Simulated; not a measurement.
# How long does r²SCAN take for CH6BInSi?

CH6BInSi has 10 atoms, and is taken here as neutral and with spin multiplicity 1. A run at the r²SCAN-D4/def2-SVP level (102 basis functions) needed 2.1 s, on 2 threads of an Intel Xeon Platinum 8259CL (Cascade Lake). Every run below took under ten seconds.

Neighbour distances include: In–Si 2.71 Å, Si–C 1.99 Å, B–C 1.51 Å, Si–H 1.49 Å. No bond of normal length joins CH5BInSi and H, which come within 1.94 Å. Single points, computed with an electronic-structure code. Hardware for each run: 2 threads of an Intel Xeon Platinum 8259CL (Cascade Lake).
- r²SCAN-D4 (def2-SVP, 102 functions; no search from other starts; core potential): 2.1 s; energy −545.99565 hartree, HOMO–LUMO gap 2.50 eV
- HF (STO-3G, 52 functions): 0.71 s; energy −6033.60845 hartree

No ratio is drawn from the two times, since the runs differ in settings.

The r²SCAN-D4/def2-SVP run was launched with `dft run input.yaml --threads 2 --pin off --max-ram 4350MiB --events-out events.jsonl --progress --plain --runs-dir runs`.

Each time is the wall time of a single run on a shared host, where other jobs can slow it. The program was a development build of December 2026, and later builds may differ in speed. Unless noted, its times include a search for a lower state from other starts. The results hold for the settings shown, and need not be converged.
